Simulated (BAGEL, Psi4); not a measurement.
# CHFNSi: results and run times by method

CHFNSi has 5 atoms, and is taken here with a charge of +1 and with spin multiplicity 1. A run at the MP2/cc-pVDZ level (65 basis functions) took 6.0 s in Psi4, on 1 thread of an Intel Xeon at 2.5 GHz (Skylake/Cascade Lake). Every run below took under ten seconds.

Neighbour distances: Si–F 1.65 Å, Si–C 1.90 Å, C–N 1.16 Å, Si–H 1.49 Å. Single point, computed with Psi4 1.11. Settings: cc-pVDZ (65 functions); density fitting; density fitting for correlation. MP2 (8 frozen orbitals) took 6.0 s on 1 thread of an Intel Xeon at 2.5 GHz (Skylake/Cascade Lake). Result: energy −481.46803 hartree, correlation energy −0.55072 hartree.

Another geometry was used too. Neighbour distances: Si–F 1.59 Å, Si–C 1.84 Å, C–N 1.15 Å, Si–H 1.48 Å. Single point, run with BAGEL 1.2.2. Settings: aug-cc-pVDZ (105 functions); density fitting with cc-pvdz-jkfit. HF took 1.8 s on 1 thread of an Intel Xeon Platinum 8488C (Sapphire Rapids). Result: energy −480.94906 hartree, HOMO–LUMO gap 10.46 eV.

The MP2/cc-pVDZ run was launched with `psi4 -n 1 chfnsi.inp chfnsi.out`.

Times are wall-clock times, each measured once on a shared host, where other jobs can slow it. Results belong to these settings; their convergence is not shown here.
